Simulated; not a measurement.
# SiH4F at 6 levels of theory: results, times and hardware

SiH4F (SMILES [F-].[SiH4]) has 6 atoms, and is taken here with a charge of −1 and with spin multiplicity 1. A run at the CCSD(T)/def2-TZVPPD level (156 basis functions) took 11 s, on 2 threads of an Arm Neoverse V2. Every run below took under a minute.

Neighbour distances: Si–H 1.52 to 1.59 Å. No bond of normal length joins F and SiH4, which come within 3.50 Å. Single points, computed with an electronic-structure code. Settings: def2-TZVPPD (156 functions). Hardware for each run: 2 threads of an Arm Neoverse V2.

| Method | Energy (hartree) | Correlation energy (hartree) | HOMO–LUMO gap (eV) | Wall time | Notes |
| --- | --- | --- | --- | --- | --- |
| PBE-D4 | −391.52171 | – | – | 0.80 s |  |
| r²SCAN-D4 | −391.69455 | – | – | 1.6 s |  |
| B3LYP-D4 | −391.80841 | – | – | 1.2 s |  |
| PBE0-D4 | −391.54277 | – | 4.13 | 1.0 s |  |
| ωB97M-V | −391.70303 | – | – | 4.1 s |  |
| CCSD(T) | −391.16874 | −0.47523 | – | 11 s | 6 frozen orbitals |

On like hardware and at like settings, ωB97M-V took about 2.7 times as long as r²SCAN-D4, and CCSD(T) about 6.8 times.

The CCSD(T) run was launched with `dft run in.yaml --threads 2 --pin off --events-out ev --progress --plain --max-ram 5222MiB`.

Each time is the wall time of a single run on a host shared with other jobs, which makes it rough. The program was a development build of December 2026, and later builds may differ in speed. Unless noted, its times include a search for a lower state from other starts. The results hold for the settings shown, and need not be converged.
